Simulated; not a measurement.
# C2H2BBrS: results and run times by method

C2H2BBrS (SMILES S=C=CBBr) has 7 atoms, and is taken here as neutral and with spin multiplicity 1. A run at the CCSD(T)/def2-TZVPP level (211 basis functions) took 89 s, on 4 threads of an Arm Neoverse V1.

Neighbour distances include: B–Br 1.91 Å, C–S 1.54 Å, C–C 1.32 Å, B–C 1.51 Å. Single points, run with an electronic-structure code. Each one ran with 4 threads of an Arm Neoverse V1.

| Method | Basis | Energy (hartree) | Correlation energy (hartree) | HOMO–LUMO gap (eV) | Dipole (D) | Wall time | Notes |
| --- | --- | --- | --- | --- | --- | --- | --- |
| LDA | def2-TZVPP (211 functions) | −3068.74590 | – | 2.85 | – | 1.1 s |  |
| BLYP-D4 | def2-TZVPP (211 functions) | −3074.66944 | – | 2.84 | – | 1.7 s |  |
| B97M-V | def2-TZVPP (211 functions) | −3074.11974 | – | 3.33 | – | 7.5 s |  |
| r²SCAN-D4 | def2-TZVPP (211 functions) | −3074.56437 | – | 3.22 | 2.00 | 3.9 s | also forces |
| HSE06-D4 | def2-TZVPP (211 functions) | −3074.09236 | – | 4.01 | – | 2.9 s |  |
| PBE0-D4 | def2-TZVPP (211 functions) | −3074.10113 | – | 4.78 | – | 2.7 s |  |
| r²SCANh-D4 | def2-TZVPP (211 functions) | −3074.55510 | – | 3.93 | – | 4.6 s |  |
| PBE-QIDH | def2-TZVPP (211 functions) | −3073.67900 | – | – | – | 5.0 s | 17 frozen orbitals |
| MP2 | def2-QZVPP (390 functions) | −3072.84800 | −1.20408 | – | – | 16 s | 17 frozen orbitals |
| RPA@PBE | def2-TZVPP (211 functions) | −3072.86298 | −1.34403 | – | – | 3.9 s | 17 frozen orbitals |
| CCSD(T) | def2-TZVPP (211 functions) | −3072.49700 | −0.91723 | – | – | 89 s | 17 frozen orbitals |

With matching settings and hardware, PBE-QIDH/def2-TZVPP took about 4.6 times as long as LDA/def2-TZVPP, RPA@PBE/def2-TZVPP about 3.6 times and CCSD(T)/def2-TZVPP about 81 times. No ratio to LDA/def2-TZVPP is drawn for r²SCAN-D4/def2-TZVPP or MP2/def2-QZVPP, since the runs differ in settings.

Times are wall-clock times, each measured once on a shared host, where other jobs can slow it. The program was a development build of December 2026, and later builds may differ in speed. Unless noted, its times include a search for a lower state from other starts. The results hold for the settings shown, and need not be converged.
